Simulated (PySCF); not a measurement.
# Timings for C6H6BFO2: ωB97X and PBE0

C6H6BFO2 (SMILES OB(O)c1ccccc1F) has 16 atoms, and is taken here as neutral and with spin multiplicity 1. A TDDFT calculation at the PBE0/def2-SVPD level (257 basis functions) needed 74 s in PySCF, on 1 thread of an Arm Neoverse V1.

Neighbour distances include: C–F 1.36 Å, B–O 1.35 Å, C–C 1.38 to 1.40 Å, B–C 1.59 Å. TDDFT calculation with polarisability and fields on a grid, run with PySCF 2.14.0 (with in-house routines). Settings: def2-SVPD (257 functions); density fitting. PBE0 (6 singlets and 2 triplets) took 74 s on 1 thread of an Arm Neoverse V1. Result: lowest singlet excitation 5.22 eV, HOMO–LUMO gap 6.34 eV.

Another geometry was used too. Neighbour distances include: C–F 1.33 Å, B–O 1.36 to 1.37 Å, C–C 1.39 to 1.41 Å, B–C 1.57 Å. Single point with fields on a grid, computed with PySCF 2.14.0 (with in-house routines). Settings: ma-def2-SVP (210 functions); density fitting. ωB97X-D3(BJ) took 22 s on 1 thread of an Arm Neoverse V1. Result: energy −507.31269 hartree, HOMO–LUMO gap 10.05 eV, dipole 2.35 D.

Times are wall-clock times, each measured once on a host shared with other jobs, which makes it rough. Results belong to these settings; their convergence is not shown here.
